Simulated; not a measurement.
# The cost of calculations on CH10ClPSi3

CH10ClPSi3 (SMILES [SiH3][SiH2]C[SiH](P)Cl) has 16 atoms, and is taken here as neutral and with spin multiplicity 1. A run at the r²SCAN-D4/def2-SVP level (154 basis functions) took 2.5 s, on 4 threads of an Arm Neoverse V1. Every run below took under ten seconds.

Neighbour distances include: Si–Cl 2.03 Å, Si–P 2.25 Å, Si–Si 2.31 Å, Si–C 1.90 to 1.91 Å. Single points, computed with an electronic-structure code. Each run used 4 threads of an Arm Neoverse V1.

| Method | Basis | Energy (hartree) | Wall time | Notes |
| --- | --- | --- | --- | --- |
| r²SCAN-D4 | def2-SVP (154 functions) | −1713.49753 | 2.5 s | no search from other starts |
| HF | STO-3G (60 functions) | −1691.64615 | 0.26 s |  |

No cost ratio is given, since the runs differ in settings.

The r²SCAN-D4/def2-SVP run was launched with `dft run input.yaml --threads 4 --pin off --max-ram 7830MiB --events-out events.jsonl --progress --plain --runs-dir runs`.

Each time is the wall time of a single run on a shared host, where other jobs can slow it. The program was a development build of December 2026, and later builds may differ in speed. Unless noted, its times include a search for a lower state from other starts. The results hold for the settings shown, and need not be converged.
